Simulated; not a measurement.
# BBr3 at 2 levels of theory: results, times and hardware

BBr3 has 4 atoms, and is taken here as neutral and with spin multiplicity 1. A run at the r²SCAN-D4/def2-SVP level (110 basis functions) needed 5.4 s, on 2 threads of an AMD EPYC (Zen 3).

Neighbour distances: Br–Br 2.28 Å, B–Br 1.77 Å. No bond of normal length joins BBr and Br2, which come within 3.49 Å. Single points, run with an electronic-structure code. Hardware for each run: 2 threads of an AMD EPYC (Zen 3).

| Method | Basis | Energy (hartree) | Wall time | Notes |
| --- | --- | --- | --- | --- |
| r²SCAN-D4 | def2-SVP (110 functions) | −7746.21781 | 5.4 s | no search from other starts |
| HF | STO-3G (59 functions) | −7658.25264 | 2.3 s |  |

No cost ratio is given, since the runs differ in settings.

The r²SCAN-D4/def2-SVP run was launched with `dft run input.yaml --threads 2 --pin off --max-ram 4350MiB --events-out events.jsonl --progress --plain --runs-dir runs`.

Times are wall-clock times, each measured once on a shared host, where other jobs can slow it. The times of the program are those of a development build of December 2026. Unless noted, its times include a search for a lower state from other starts. Results belong to these settings; their convergence is not shown here.
